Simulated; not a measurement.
# MgGaNH5O: results and run times by method

MgGaNH5O has 9 atoms, and is taken here as neutral and with spin multiplicity 2. A run at the CCSD(T)/def2-SVP level (103 basis functions) finished in 52 s, on 2 threads of an Arm Neoverse V1. Every run below took under a minute.

Neighbour distances include: Mg–Ga 3.02 Å, Ga–O 1.97 Å, Ga–N 2.01 Å, Mg–O 1.96 Å. Single points, computed with an electronic-structure code. Settings: unrestricted. Each run used 2 threads of an Arm Neoverse V1.

| Method | Basis | Energy (hartree) | Correlation energy (hartree) | Dipole (D) | Wall time | Notes |
| --- | --- | --- | --- | --- | --- | --- |
| PBE0 | def2-TZVPD (211 functions) | −2257.55497 | – | 1.01 | 14 s | also forces |
| MP2 | def2-TZVPP (212 functions) | −2256.13931 | −0.89614 | – | 9.0 s | 12 frozen orbitals |
| CCSD(T) | def2-SVP (103 functions) | −2255.42001 | −0.65293 | – | 52 s | 12 frozen orbitals |

No ratio to PBE0/def2-TZVPD is drawn for MP2/def2-TZVPP or CCSD(T)/def2-SVP, since the runs differ in settings.

Another geometry was used too. Neighbour distances include: Mg–Ga 2.92 Å, Ga–O 1.91 Å, Ga–N 1.95 Å, Mg–O 1.95 Å. Single point, run with an electronic-structure code. Settings: def2-SVP (103 functions); unrestricted; no search from other starts. r²SCAN-D4 took 4.5 s on 2 threads of an Arm Neoverse V1. Result: energy −2257.48642 hartree.

The CCSD(T)/def2-SVP run was launched with `dft run input.yaml --threads 2 --pin off --max-ram 4350MiB --events-out events.jsonl --progress --plain --runs-dir runs`.

Each time is the wall time of a single run on a shared host, where other jobs can slow it. The program was a development build of December 2026, and later builds may differ in speed. Unless noted, its times include a search for a lower state from other starts. The results hold for the settings shown, and need not be converged.
